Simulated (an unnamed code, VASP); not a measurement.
# The cost of calculations on NaYCl4

The system is a crystal of composition NaYCl4. A relaxation of cell and atoms at the r²SCAN+rVV10 level (6 atoms, 4×6×4 k mesh) finished in 1.9 min in the unnamed code, on 2 threads of an Arm Neoverse V2.

Starting cell: 6 atoms, space group P2/m, edges of 6.269, 4.032 and 6.519 Å, angles of 90°, 93.4° and 90°, 27.42 Å³ per atom. Relaxation of cell and atoms, computed with the unnamed code. Settings: plane waves to 500 eV with PAW; a 4×6×4 k mesh; no spin polarisation. r²SCAN+rVV10 took 1.9 min on 2 threads of an Arm Neoverse V2. Result: relaxed volume 26.71 Å³/atom, gap 4.59 eV.

The cell is the same as at the start above. Single point with forces and stress, computed with VASP 6.6.1. Settings: plane waves to 500 eV with PAW (Cl, Na_pv, Y_sv); a 4×6×4 k mesh; no spin polarisation; PBEsol. Result: gap 4.09 eV, pressure 0.0 GPa, largest force 0.009 eV/Å.

The r²SCAN+rVV10 run was launched with `dft run input.yaml --threads 2 --pin off --max-ram 2211MiB --backend cpu --events-out ev --progress --plain --runs-dir out`.

Times are wall-clock times, each measured once on a shared host, where other jobs can slow it. The unnamed code was a development build of December 2026, and later builds may differ in speed. Gaps are read on the k mesh, which can miss the band edges. The results hold for the settings shown, and need not be converged.
